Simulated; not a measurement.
# The cost of calculations on SnSi2H3O

SnSi2H3O (SMILES O1[Si-]=[SnH][SiH2]1) has 7 atoms, and is taken here with a charge of −1 and with spin multiplicity 1. A run at the r²SCAN-D4/def2-SVPD level (127 basis functions) needed 9.9 s, on 2 threads of an AMD EPYC (Zen 3). Every run below took under a minute.

Neighbour distances: Sn–Si 2.56 to 2.64 Å, Si–O 1.64 to 1.68 Å, Sn–H 1.87 Å, Si–H 1.48 to 1.50 Å. Single points, computed with an electronic-structure code. Each run used 2 threads of an AMD EPYC (Zen 3).
- r²SCAN-D4 (def2-SVPD, 127 functions; no search from other starts; core potential): 9.9 s; energy −870.13919 hartree
- HF (STO-3G, 53 functions): 3.9 s; energy −6609.93202 hartree

No cost ratio is given, since the runs differ in settings. A busy host probably lengthened the run of HF/STO-3G.

The r²SCAN-D4/def2-SVPD run was launched with `dft run input.yaml --threads 2 --pin off --max-ram 4350MiB --events-out events.jsonl --progress --plain --runs-dir runs`.

Each time is the wall time of a single run on a shared host, where other jobs can slow it. The program was a development build of December 2026, and later builds may differ in speed. Unless noted, its times include a search for a lower state from other starts. Results belong to these settings; their convergence is not shown here.
